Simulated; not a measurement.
# How long does CCSD(T) take for C2H4SSi?

C2H4SSi (SMILES [SiH3]C=C=S) has 8 atoms, and is taken here as neutral and with spin multiplicity 1. A run at the CCSD(T)/def2-TZVPP level (202 basis functions) took 22 s, on 2 threads of an Intel Xeon 6975P-C (Granite Rapids). Every run below took under a minute.

Neighbour distances include: C–S 1.55 Å, Si–C 1.86 Å, C–C 1.30 Å, Si–H 1.48 to 1.49 Å. Single points, run with an electronic-structure code. Settings: def2-TZVPP (202 functions). Each one ran with 2 threads of an Intel Xeon 6975P-C (Granite Rapids).
- PBE-D4: 1.8 s; energy −765.89206 hartree
- r²SCAN-D4: 2.8 s; energy −766.21193 hartree
- B3LYP-D4: 2.2 s; energy −766.36538 hartree
- PBE0-D4: 2.1 s; energy −765.95405 hartree, HOMO–LUMO gap 4.63 eV
- ωB97M-V: 4.8 s; energy −766.22696 hartree
- CCSD(T) (12 frozen orbitals): 22 s; energy −765.21316 hartree, correlation energy −0.67773 hartree

At the same numerical settings on the same kind of machine, r²SCAN-D4 took about 1.6 times as long as PBE-D4, ωB97M-V about 2.7 times and CCSD(T) about 13 times.

The CCSD(T) run was launched with `dft run in.yaml --threads 2 --pin off --events-out ev --progress --plain --max-ram 4352MiB`.

Each time is the wall time of a single run on a host shared with other jobs, which makes it rough. The program was a development build of December 2026, and later builds may differ in speed. Unless noted, its times include a search for a lower state from other starts. The results hold for the settings shown, and need not be converged.
